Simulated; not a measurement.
# What r²SCAN and HSE06 cost for Zn33Se32

The system is a supercell of composition Zn33Se32. A run at the HSE06 level (65 atoms, 1×1×1 shifted k mesh) took 2.2 min, on one NVIDIA H100 GPU and 4 threads of an AMD EPYC 7R13 (Zen 3). Every run below took under five minutes.

Cell: 65 atoms, edges of 11.267 Å, angles of 90°, 22.00 Å³ per atom. Single points with forces, populations and analysis of states, computed with an electronic-structure code. Settings: a 1×1×1 shifted k mesh; no spin polarisation; symmetry off. Each one ran with one NVIDIA H100 GPU and 4 threads of an AMD EPYC 7R13 (Zen 3).
- r²SCAN (plane waves to 500 eV with PAW): 20 s; gap 1.23 eV, largest force 0.100 eV/Å
- HSE06 (plane waves to 420 eV with PAW): 2.2 min; gap 1.59 eV, largest force 0.111 eV/Å

No cost ratio is given, since the runs differ in settings.

The HSE06 run was launched with `dft run in.yaml --threads 4 --pin off --max-ram 61750MiB --runs-dir r --events-out ev --progress --plain --backend cuda --devices 0, --max-vram 37GiB`.

Times are wall-clock times, each measured once on a host shared with other jobs, which makes it rough. Other jobs may have used the GPU too. The times of the program are those of a development build of December 2026. Gaps lie between the cell's highest filled and lowest empty level on the k mesh. Results belong to these settings; their convergence is not shown here.
